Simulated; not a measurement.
Timings for Ti36O71: PBE and r²SCAN

The system is a supercell of composition Ti36O71 with a charge of −1 per cell. A run at the r²SCAN level (107 atoms, 1×1×1 k mesh) finished in 5.5 s, on one NVIDIA H100 GPU and 4 threads of an AMD EPYC 7R13 (Zen 3). Every run below took under a minute.

Cell: 107 atoms, edges of 11.396, 11.396 and 11.091 Å, angles of 110°, 110° and 90°, 11.78 Å³ per atom. Single points with forces, computed with an electronic-structure code. Settings: spin-polarised; total moment held. Hardware for each run: one NVIDIA H100 GPU and 4 threads of an AMD EPYC 7R13 (Zen 3).

Method  Basis                         k mesh         Gap (eV)  Largest force (eV/Å)  Net moment (μB)  Wall time  Notes
PBE     PAW (an earlier set), 420 eV  2×2×2 shifted  0.04      0.199                 1.00             34 s       started from an earlier run; also populations, field gradients and analysis of states
r²SCAN  PAW (an earlier set), 500 eV  1×1×1          0.31      0.135                 1.00             5.5 s

No ratio is drawn from the two times, since the runs differ in settings.

Each time is the wall time of a single run on a shared host, where other jobs can slow it. Other jobs may have used the GPU too. The program was a development build of December 2026, and later builds may differ in speed. With spin, its times can include a search for a lower state. Gaps lie between the cell's highest filled and lowest empty level on the k mesh. Some runs may not have reached the lowest state. The results hold for the settings shown, and need not be converged.
